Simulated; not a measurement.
# The cost of calculations on CH4AgSSi

CH4AgSSi has 8 atoms, and is taken here as neutral and with spin multiplicity 2. A run at the r²SCAN-D4/def2-SVP level (101 basis functions) took 2.0 s, on 2 threads of an AMD EPYC 9B45 (Zen 5).

Neighbour distances include: Ag–S 2.59 Å, Ag–Si 2.53 Å, Si–S 2.36 Å, Si–C 1.79 Å. Single points, computed with an electronic-structure code. Settings: unrestricted. Each run used 2 threads of an AMD EPYC 9B45 (Zen 5).
- r²SCAN-D4 (def2-SVP, 101 functions; no search from other starts; core potential): 2.0 s; energy −874.80971 hartree
- HF (STO-3G, 54 functions): 5.4 s; energy −5865.04853 hartree

No ratio is drawn from the two times, since the runs differ in settings. ⟨S²⟩ of the unrestricted determinant reaches 1.51, against 0.75 for a pure spin state.

The r²SCAN-D4/def2-SVP run was launched with `dft run input.yaml --threads 2 --pin off --max-ram 4350MiB --events-out events.jsonl --progress --plain --runs-dir runs`.

Each time is the wall time of a single run on a host shared with other jobs, which makes it rough. The program was a development build of December 2026, and later builds may differ in speed. Unless noted, its times include a search for a lower state from other starts. Results belong to these settings; their convergence is not shown here.
